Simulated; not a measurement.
# AlBSiH3OF at 2 levels of theory: results, times and hardware

AlBSiH3OF has 8 atoms, and is taken here as neutral and with spin multiplicity 1. A run at the r²SCAN-D4/def2-SVP level (93 basis functions) finished in 3.3 s, on 1 thread of an Arm Neoverse V1. Every run below took under ten seconds.

Neighbour distances include: Al–Si 2.64 Å, Al–F 1.68 Å, Si–O 1.53 Å, Al–O 1.94 Å. Single points, run with an electronic-structure code. Each one ran with 1 thread of an Arm Neoverse V1.

| Method | Basis | Energy (hartree) | HOMO–LUMO gap (eV) | Wall time | Notes |
| --- | --- | --- | --- | --- | --- |
| r²SCAN-D4 | def2-SVP (93 functions) | −733.21081 | 3.16 | 3.3 s | no search from other starts |
| HF | STO-3G (36 functions) | −722.61275 | – | 0.24 s |  |

No cost ratio is given, since the runs differ in settings.

The r²SCAN-D4/def2-SVP run was launched with `dft run input.yaml --threads 1 --pin off --max-ram 2610MiB --events-out events.jsonl --progress --plain --runs-dir runs`.

Times are wall-clock times, each measured once on a shared host, where other jobs can slow it. The times of the program are those of a development build of December 2026. Unless noted, its times include a search for a lower state from other starts. The results hold for the settings shown, and need not be converged.
